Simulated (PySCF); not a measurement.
C17H21OPS: results and run times by method

C17H21OPS (SMILES CC(C)(C)OCP(=S)(c1ccccc1)c1ccccc1) has 41 atoms, and is taken here as neutral and with spin multiplicity 1. An NMR calculation at the PBE0/pcSseg-2 level (1028 basis functions) finished in 2.0 min in PySCF, on 4 threads of an Intel Xeon 6975P-C (Granite Rapids). Every run below took under five minutes.

Neighbour distances include: P–S 1.96 Å, C–P 1.82 to 1.85 Å, C–O 1.39 to 1.44 Å, C–C 1.39 to 1.53 Å. NMR calculations, run with PySCF 2.14.0 (with in-house routines). Settings: pcSseg-2 (1028 functions); density fitting. Hardware for each run: 4 threads of an Intel Xeon 6975P-C (Granite Rapids).

Method  Mean C shielding (ppm)  Mean H shielding (ppm)  HOMO–LUMO gap (eV)  Wall time
KT3     76.8                    27.00                   3.40                55 s
PBE0    70.9                    26.77                   5.24                2.0 min

No cost ratio is given, since the runs differ in settings.

Times are wall-clock times, each measured once on a shared host, where other jobs can slow it. The results hold for the settings shown, and need not be converged.
